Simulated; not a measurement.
# Al2SiNH7: results and run times by method

Al2SiNH7 has 11 atoms, and is taken here as neutral and with spin multiplicity 1. A run at the r²SCAN-D4/def2-SVP level (103 basis functions) finished in 1.0 s, on 2 threads of an Intel Xeon 6975P-C (Granite Rapids). Every run below took under ten seconds.

Neighbour distances include: Al–Al 2.64 Å, Si–N 1.64 Å, Al–N 1.93 Å, Si–H 1.46 Å. Single points, run with an electronic-structure code. Each run used 2 threads of an Intel Xeon 6975P-C (Granite Rapids).
- r²SCAN-D4 (def2-SVP, 103 functions; no search from other starts): 1.0 s; energy −832.92081 hartree, HOMO–LUMO gap 3.29 eV
- HF (STO-3G, 39 functions): 0.12 s; energy −821.43273 hartree

No ratio is drawn from the two times, since the runs differ in settings.

The r²SCAN-D4/def2-SVP run was launched with `dft run input.yaml --threads 2 --pin off --max-ram 4350MiB --events-out events.jsonl --progress --plain --runs-dir runs`.

Each time is the wall time of a single run on a shared host, where other jobs can slow it. The times of the program are those of a development build of December 2026. Unless noted, its times include a search for a lower state from other starts. The results hold for the settings shown, and need not be converged.
